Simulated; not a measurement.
# C4H12Cl4O2Si: results and run times by method

C4H12Cl4O2Si has 23 atoms, and is taken here as neutral and with spin multiplicity 3, which need not be its ground state. A run at the PBE0-D4/def2-TZVP level (443 basis functions) took 6.0 s, on one NVIDIA H100 GPU and 2 threads of an AMD EPYC 7R13 (Zen 3). Every run below took under ten seconds.

Neighbour distances: Si–Cl 2.17 to 2.18 Å, Si–O 1.98 Å, C–O 1.44 Å, C–H 1.09 to 1.10 Å. Single points, computed with an electronic-structure code. Settings: def2-TZVP (443 functions); unrestricted; no search from other starts; density fitting. Each run used one NVIDIA H100 GPU and 2 threads of an AMD EPYC 7R13 (Zen 3).

| Method | Energy (hartree) | Wall time | Notes |
| --- | --- | --- | --- |
| PBE-D4 | −2439.29742 | 3.7 s | started from an earlier run |
| r²SCAN-D4 | −2440.23659 | 4.8 s | started from an earlier run |
| PBE0-D4 | −2439.47343 | 6.0 s |  |

No ratio to PBE-D4 is drawn for r²SCAN-D4 or PBE0-D4, because of different settings or a start from an earlier run.

The PBE0-D4 run was launched with `dft run in.yaml --threads 2 --pin off --events-out ev --progress --plain --max-ram 22528MiB --backend cuda --devices 0, --max-vram 18GiB`.

Each time is the wall time of a single run on a host shared with other jobs, which makes it rough. Other jobs may have used the GPU too. The program was a development build of December 2026, and later builds may differ in speed. The results hold for the settings shown, and need not be converged.
